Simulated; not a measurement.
# GaSiH5S at 11 levels of theory: results, times and hardware

GaSiH5S (SMILES S[SiH2][GaH2]) has 8 atoms, and is taken here as neutral and with spin multiplicity 1. A run at the CCSD(T)/def2-TZVPP level (202 basis functions) finished in 27 s, on 2 threads of an AMD EPYC 9R45 (Zen 5). Every run below took under a minute.

Neighbour distances include: Ga–Si 2.40 Å, Si–S 2.16 Å, Ga–H 1.57 Å, S–H 1.34 Å. Single points, computed with an electronic-structure code. Hardware for each run: 2 threads of an AMD EPYC 9R45 (Zen 5).

| Method | Basis | Energy (hartree) | Correlation energy (hartree) | HOMO–LUMO gap (eV) | Dipole (D) | Wall time | Notes |
| --- | --- | --- | --- | --- | --- | --- | --- |
| LDA | def2-TZVPP (202 functions) | −2609.96741 | – | 2.86 | – | 0.75 s |  |
| BLYP-D4 | def2-TZVPP (202 functions) | −2615.64135 | – | 2.97 | – | 1.1 s |  |
| B97M-V | def2-TZVPP (202 functions) | −2615.03389 | – | 3.39 | – | 4.5 s |  |
| r²SCAN-D4 | def2-TZVPP (202 functions) | −2615.50839 | – | 3.47 | 1.12 | 2.5 s | also forces |
| HSE06-D4 | def2-TZVPP (202 functions) | −2615.04604 | – | 4.10 | – | 1.9 s |  |
| PBE0-D4 | def2-TZVPP (202 functions) | −2615.06152 | – | 4.86 | – | 1.6 s |  |
| ωB97X-V | def2-TZVPP (202 functions) | −2615.28988 | – | 8.98 | – | 4.3 s |  |
| PBE-QIDH | def2-TZVPP (202 functions) | −2614.54613 | – | – | – | 2.8 s | 19 frozen orbitals |
| MP2 | def2-QZVPP (379 functions) | −2613.52631 | −0.80967 | – | – | 9.5 s | 19 frozen orbitals |
| RPA@PBE | def2-TZVPP (202 functions) | −2613.53535 | −0.94121 | – | – | 2.1 s | 19 frozen orbitals |
| CCSD(T) | def2-TZVPP (202 functions) | −2613.25970 | −0.60393 | – | – | 27 s | 19 frozen orbitals |

On like hardware and at like settings, PBE-QIDH/def2-TZVPP took about 2.4 times as long as BLYP-D4/def2-TZVPP, RPA@PBE/def2-TZVPP about 1.9 times and CCSD(T)/def2-TZVPP about 23 times. No ratio to BLYP-D4/def2-TZVPP is drawn for r²SCAN-D4/def2-TZVPP or MP2/def2-QZVPP, since the runs differ in settings.

The CCSD(T)/def2-TZVPP run was launched with `dft run in.yaml --threads 2 --pin off --events-out ev --progress --plain --max-ram 4352MiB`.

Times are wall-clock times, each measured once on a host shared with other jobs, which makes it rough. The program was a development build of December 2026, and later builds may differ in speed. Unless noted, its times include a search for a lower state from other starts. Results belong to these settings; their convergence is not shown here.
